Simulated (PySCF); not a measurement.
# C5H12O2P: results and run times by method

C5H12O2P (SMILES CC(C)CP(C)(=O)[O-]) has 20 atoms, and is taken here with a charge of −1 and with spin multiplicity 1. An NMR calculation at the PBE0/pcSseg-1 level (203 basis functions) needed 39 s in PySCF, on 1 thread of an Arm Neoverse V1.

Neighbour distances: P–O 1.52 Å, C–P 1.85 to 1.87 Å, C–C 1.53 Å, C–H 1.10 to 1.11 Å. NMR calculations, computed with PySCF 2.14.0 (with in-house routines). Settings: pcSseg-1 (203 functions); density fitting. Hardware for each run: 1 thread of an Arm Neoverse V1.

| Method | Mean C shielding (ppm) | Mean H shielding (ppm) | HOMO–LUMO gap (eV) | Wall time | Notes |
| --- | --- | --- | --- | --- | --- |
| KT3 | 152.9 | 30.38 | 4.43 | 51 s |  |
| PBE0 | 155.6 | 30.22 | 7.81 | 39 s | continuum solvent, tetrahydrofuran |

No ratio is drawn from the two times, since the runs differ in settings.

Each time is the wall time of a single run on a shared host, where other jobs can slow it. The results hold for the settings shown, and need not be converged.
